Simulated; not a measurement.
# Timings for Lu2RhCu: PBE and r²SCAN

The system is a crystal of composition Lu2RhCu. A relaxation of cell and atoms at the r²SCAN level (4 atoms, 12×12×12 k mesh) finished in 3.4 min, on 1 thread of an Arm Neoverse V2.

Starting cell: 4 atoms, space group Fm-3m, edges of 4.729 Å, angles of 60°, 18.70 Å³ per atom. Relaxations of cell and atoms, run with an electronic-structure code. Settings: a 12×12×12 k mesh; no spin polarisation.

| Method | Basis | Relaxed volume (Å³/atom) | Gap (eV) | Wall time | Hardware |
| --- | --- | --- | --- | --- | --- |
| PBE | PAW, 420 eV | 19.32 | none | 2.4 min | 1 thread, Arm Neoverse V1 |
| r²SCAN | PAW, 500 eV | 18.81 | none | 3.4 min | 1 thread, Arm Neoverse V2 |

No ratio is drawn from the two times, since the runs differ in hardware and settings.

The r²SCAN run was launched with `dft run input.yaml --threads 1 --pin off --max-ram 2560MiB --backend cpu --events-out ev --progress --plain --runs-dir out`.

Times are wall-clock times, each measured once on a shared host, where other jobs can slow it. The program was a development build of December 2026, and later builds may differ in speed. The results hold for the settings shown, and need not be converged.
